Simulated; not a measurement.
Timings for BNH6SO2: PBE, CCSD(T) and more

BNH6SO2 has 11 atoms, and is taken here as neutral and with spin multiplicity 1. A run at the CCSD(T)/def2-TZVPP level (250 basis functions) took 1.7 min, on 8 threads of an Arm Neoverse V1. Every run below took under five minutes.

Neighbour distances include: B–S 1.95 Å, B–O 1.42 to 1.43 Å, B–N 1.65 Å, S–H 1.34 Å. The geometry need not be a minimum. Single points, run with an electronic-structure code. Each one ran with 8 threads of an Arm Neoverse V1.

Method     Basis                       Energy (hartree)  Correlation energy (hartree)  HOMO–LUMO gap (eV)  Wall time  Notes
BLYP-D4    def2-TZVPP (250 functions)  −632.06218        –                             –                   1.3 s
PBE-D4     def2-TZVPP (250 functions)  −631.67832        –                             –                   1.3 s
B97M-V     def2-TZVPP (250 functions)  −631.96650        –                             –                   4.8 s
r²SCAN-D4  def2-TZVPP (250 functions)  −631.96849        –                             –                   2.7 s
HF         STO-3G (35 functions)       −622.54935        –                             –                   0.10 s
B3LYP-D4   def2-TZVPP (250 functions)  −632.15106        –                             –                   1.6 s
PBE0-D4    def2-TZVPP (250 functions)  −631.72218        –                             6.68                1.8 s
ωB97M-V    def2-TZVPP (250 functions)  −632.01023        –                             –                   4.9 s
B2PLYP     def2-TZVPP (250 functions)  −631.82004        –                             –                   3.4 s      9 frozen orbitals
MP2        def2-QZVPP (478 functions)  −631.24443        −1.08170                      –                   13 s       9 frozen orbitals
RPA@PBE    def2-TZVPP (250 functions)  −631.67080        −1.58565                      –                   3.6 s      9 frozen orbitals
CCSD(T)    def2-TZVPP (250 functions)  −631.21707        −1.07644                      –                   1.7 min    9 frozen orbitals

On like hardware and at like settings, B2PLYP/def2-TZVPP took about 2.6 times as long as PBE-D4/def2-TZVPP, RPA@PBE/def2-TZVPP about 2.7 times and CCSD(T)/def2-TZVPP about 78 times. No ratio to PBE-D4/def2-TZVPP is drawn for MP2/def2-QZVPP, since the runs differ in settings.

The CCSD(T)/def2-TZVPP run was launched with:
    dft run in.yaml --threads 8 --pin off --events-out ev --progress --plain --max-ram 19148MiB

Times are wall-clock times, each measured once on a shared host, where other jobs can slow it. The program was a development build of December 2026, and later builds may differ in speed. Unless noted, its times include a search for a lower state from other starts. The results hold for the settings shown, and need not be converged.
